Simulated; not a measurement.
# The cost of calculations on BSiH5OCl2

BSiH5OCl2 has 10 atoms, and is taken here as neutral and with spin multiplicity 1. A geometry optimisation at the BHLYP/6-31G* level (97 basis functions) needed 42 s, on 2 threads of an Intel Xeon 6975P-C (Granite Rapids). Every run below took under a minute.

Neighbour distances at the start include: B–Cl 1.77 Å, Si–O 1.68 Å, B–O 1.37 Å, Cl–H 1.32 Å. No bond of normal length joins BSiH4OCl and HCl, which come within 2.21 Å. Geometry optimisation, computed with an electronic-structure code. Settings: 6-31G* (97 functions). BHLYP took 42 s on 2 threads of an Intel Xeon 6975P-C (Granite Rapids). Result: energy −1312.98973 hartree, dipole 2.40 D.

Neighbour distances at the start include: B–Cl 1.78 Å, Si–O 1.72 Å, B–O 1.38 Å, Cl–H 1.34 Å. No bond of normal length joins BSiH4OCl and HCl, which come within 2.21 Å. Geometry optimisation, computed with an electronic-structure code. Settings: cc-pVDZ (107 functions). r²SCAN took 35 s on 4 threads of an Intel Xeon 6975P-C (Granite Rapids). Result: energy −1312.95761 hartree, dipole 2.78 D.

The BHLYP/6-31G* run was launched with `dft run input.yaml --threads 2 --pin off --max-ram 3072MiB --backend cpu --events-out ev --progress --plain --runs-dir out`.

Each time is the wall time of a single run on a host shared with other jobs, which makes it rough. The program was a development build of December 2026, and later builds may differ in speed. Unless noted, its times include a search for a lower state from other starts. Results belong to these settings; their convergence is not shown here.
